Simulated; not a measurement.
# Al3BiSb2 at 2 levels of theory: results, times and hardware

The system is a crystal of composition Al3BiSb2. A run at the HSE06 level (6 atoms, 4×4×4 k mesh) finished in 2.5 min, on 4 threads of an Arm Neoverse V1.

Cell: 6 atoms, space group Imm2, edges of 7.639 Å, angles of 146.4°, 60° and 131.8°, 30.34 Å³ per atom. Single points with forces and stress, computed with an electronic-structure code. Settings: plane waves to 420 eV with PAW; no spin polarisation. Each run used 4 threads of an Arm Neoverse V1.

| Method | k mesh | Gap (eV) | Pressure (GPa) | Largest force (eV/Å) | Wall time | Notes |
| --- | --- | --- | --- | --- | --- | --- |
| PBEsol | 6×6×6 | 0.76 | −0.5 | 0.014 | 9.3 s | also fields on a grid |
| HSE06 | 4×4×4 | 1.51 | −0.2 | 0.020 | 2.5 min |  |

No ratio is drawn from the two times, since the runs differ in settings.

The HSE06 run was launched with `dft run input.yaml --threads 4 --pin off --max-ram 4608MiB --backend cpu --events-out ev --progress --plain --runs-dir out`.

Times are wall-clock times, each measured once on a shared host, where other jobs can slow it. The program was a development build of December 2026, and later builds may differ in speed. Gaps are read on the k mesh, which can miss the band edges. Results belong to these settings; their convergence is not shown here.
